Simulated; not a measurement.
# CF2SSi: results and run times by method

CF2SSi (SMILES F[Si]C(F)=S) has 5 atoms, and is taken here as neutral and with spin multiplicity 3, which need not be its ground state. A run at the r²SCAN-D4/def2-SVP level (78 basis functions) needed 4.5 s, on 1 thread of an Arm Neoverse V1. Every run below took under ten seconds.

Neighbour distances: Si–F 1.62 Å, C–S 1.65 Å, Si–C 1.86 Å, C–F 1.35 Å. Single points, computed with an electronic-structure code. Settings: unrestricted. Hardware for each run: 1 thread of an Arm Neoverse V1.

| Method | Basis | Energy (hartree) | Wall time | Notes |
| --- | --- | --- | --- | --- |
| r²SCAN-D4 | def2-SVP (78 functions) | −924.86499 | 4.5 s | no search from other starts |
| HF | STO-3G (33 functions) | −912.17399 | 1.2 s |  |

No ratio is drawn from the two times, since the runs differ in settings.

The r²SCAN-D4/def2-SVP run was launched with `dft run input.yaml --threads 1 --pin off --max-ram 2610MiB --events-out events.jsonl --progress --plain --runs-dir runs`.

Times are wall-clock times, each measured once on a host shared with other jobs, which makes it rough. The times of the program are those of a development build of December 2026. Unless noted, its times include a search for a lower state from other starts. Results belong to these settings; their convergence is not shown here.
